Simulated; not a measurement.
# How long does r²SCAN take for C2F2Si?

C2F2Si (SMILES FC(F)=C=[Si]) has 5 atoms, and is taken here as neutral and with spin multiplicity 1. A run at the r²SCAN-D4/def2-SVP level (74 basis functions) finished in 4.5 s, on 1 thread of an AMD EPYC (Zen 3). Every run below took under ten seconds.

Neighbour distances: Si–C 1.75 Å, C–F 1.35 Å, C–C 1.29 Å. Single points, computed with an electronic-structure code. Hardware for each run: 1 thread of an AMD EPYC (Zen 3).
- r²SCAN-D4 (def2-SVP, 74 functions; no search from other starts): 4.5 s; energy −564.81659 hartree
- HF (STO-3G, 29 functions): 0.92 s; energy −556.32472 hartree

No ratio is drawn from the two times, since the runs differ in settings.

The r²SCAN-D4/def2-SVP run was launched with `dft run input.yaml --threads 1 --pin off --max-ram 2610MiB --events-out events.jsonl --progress --plain --runs-dir runs`.

Each time is the wall time of a single run on a shared host, where other jobs can slow it. The program was a development build of December 2026, and later builds may differ in speed. Unless noted, its times include a search for a lower state from other starts. The results hold for the settings shown, and need not be converged.
